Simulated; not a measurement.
How long does CCSD(T) take for CH7ClSn2?

CH7ClSn2 (SMILES [CH3][SnH]([Cl])[SnH3]) has 11 atoms, and is taken here as neutral and with spin multiplicity 1. A run at the CCSD(T)/def2-SVP level (119 basis functions) needed 30 s, on 2 threads of an Arm Neoverse V1. Every run below took under a minute.

Neighbour distances include: Sn–Sn 2.78 Å, Sn–Cl 2.38 Å, Sn–C 2.15 Å, Sn–H 1.71 to 1.72 Å. Single points, computed with an electronic-structure code. Settings: core potential. Hardware for each run: 2 threads of an Arm Neoverse V1.

Method   Basis                       Energy (hartree)  Correlation energy (hartree)  HOMO–LUMO gap (eV)  Dipole (D)  Wall time  Notes
PBE0     def2-TZVPD (258 functions)  −930.99137        –                             6.54                3.02        15 s       also forces
MP2      def2-TZVPP (271 functions)  −929.24896        −1.03453                      –                   –           11 s       14 frozen orbitals
CCSD(T)  def2-SVP (119 functions)    −928.57849        −0.58655                      –                   –           30 s       14 frozen orbitals

No ratio to PBE0/def2-TZVPD is drawn for MP2/def2-TZVPP or CCSD(T)/def2-SVP, since the runs differ in settings.

Another geometry was used too. Neighbour distances include: Sn–Sn 2.77 Å, Sn–Cl 2.30 Å, Sn–C 2.19 Å, Sn–H 1.68 to 1.74 Å. Single point, run with an electronic-structure code. Settings: def2-SVP (119 functions); no search from other starts; core potential. r²SCAN-D4 took 2.8 s on 2 threads of an Arm Neoverse V1. Result: energy −931.06081 hartree.

The CCSD(T)/def2-SVP run was launched with:
    dft run input.yaml --threads 2 --pin off --max-ram 4350MiB --events-out events.jsonl --progress --plain --runs-dir runs

Times are wall-clock times, each measured once on a host shared with other jobs, which makes it rough. The times of the program are those of a development build of December 2026. Unless noted, its times include a search for a lower state from other starts. Results belong to these settings; their convergence is not shown here.
